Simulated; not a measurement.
# Timings for GeN2H3F3: r²SCAN, CCSD(T) and more

GeN2H3F3 (SMILES N[NH][Ge]([F])([F])[F]) has 9 atoms, and is taken here as neutral and with spin multiplicity 1. A run at the CCSD(T)/def2-SVP level (117 basis functions) took 13 s, on 2 threads of an Intel Xeon 6975P-C (Granite Rapids). Every run below took under a minute.

Neighbour distances: Ge–F 1.71 to 1.72 Å, Ge–N 1.78 Å, N–N 1.39 Å, N–H 1.01 to 1.02 Å. Single points, computed with an electronic-structure code. Each one ran with 2 threads of an Intel Xeon 6975P-C (Granite Rapids).
- PBE0 (def2-SVPD, 171 functions; also forces): 3.9 s; energy −2486.71830 hartree, HOMO–LUMO gap 7.23 eV, dipole 2.61 D
- MP2 (def2-TZVPP, 245 functions; 14 frozen orbitals): 4.5 s; energy −2486.02923 hartree, correlation energy −1.41419 hartree
- CCSD(T) (def2-SVP, 117 functions; 14 frozen orbitals): 13 s; energy −2484.97719 hartree, correlation energy −1.15373 hartree

No ratio to PBE0/def2-SVPD is drawn for MP2/def2-TZVPP or CCSD(T)/def2-SVP, since the runs differ in settings.

Another geometry was used too. Neighbour distances: Ge–F 1.71 to 1.74 Å, Ge–N 1.83 Å, N–N 1.41 Å, N–H 1.01 to 1.02 Å. Single point, computed with an electronic-structure code. Settings: def2-SVP (117 functions); no search from other starts. r²SCAN-D4 took 1.1 s on 2 threads of an Intel Xeon 6975P-C (Granite Rapids). Result: energy −2487.15314 hartree, HOMO–LUMO gap 4.88 eV.

The CCSD(T)/def2-SVP run was launched with `dft run input.yaml --threads 2 --pin off --max-ram 4350MiB --events-out events.jsonl --progress --plain --runs-dir runs`.

Each time is the wall time of a single run on a host shared with other jobs, which makes it rough. The program was a development build of December 2026, and later builds may differ in speed. Unless noted, its times include a search for a lower state from other starts. Results belong to these settings; their convergence is not shown here.
